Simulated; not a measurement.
# The cost of calculations on Al33P31

The system is a supercell of composition Al33P31 with a charge of −2 per cell. A run at the HSE06 level (64 atoms, 1×1×1 shifted k mesh) finished in 17 s, on one NVIDIA GB300 GPU and 8 threads of an Arm Neoverse V2.

Cell: 64 atoms, edges of 10.940 Å, angles of 90°, 20.46 Å³ per atom. Single point with forces, populations and analysis of states, run with an electronic-structure code. Settings: plane waves to 420 eV with PAW; a 1×1×1 shifted k mesh; no spin polarisation; symmetry off. HSE06 took 17 s on one NVIDIA GB300 GPU and 8 threads of an Arm Neoverse V2. Result: gap 1.46 eV, largest force 0.087 eV/Å.

Starting cell: 64 atoms, edges of 10.940 Å, angles of 90°, 20.46 Å³ per atom. Its atoms' positions may differ from those above. Relaxation of the atoms, run with an electronic-structure code. Further output: populations. Settings: plane waves to 420 eV with PAW; a 1×1×1 shifted k mesh; no spin polarisation; symmetry off. PBEsol took 6.0 s on one NVIDIA GB300 GPU and 8 threads of an Arm Neoverse V2. Result: gap 0.82 eV.

The HSE06 run was launched with `dft run in.yaml --threads 8 --pin off --max-ram 118750MiB --runs-dir r --events-out ev --progress --plain --backend cuda --devices 0,`.

Times are wall-clock times, each measured once on a shared host, where other jobs can slow it. Other jobs may have used the GPU too. The program was a development build of December 2026, and later builds may differ in speed. Gaps lie between the cell's highest filled and lowest empty level on the k mesh. Results belong to these settings; their convergence is not shown here.
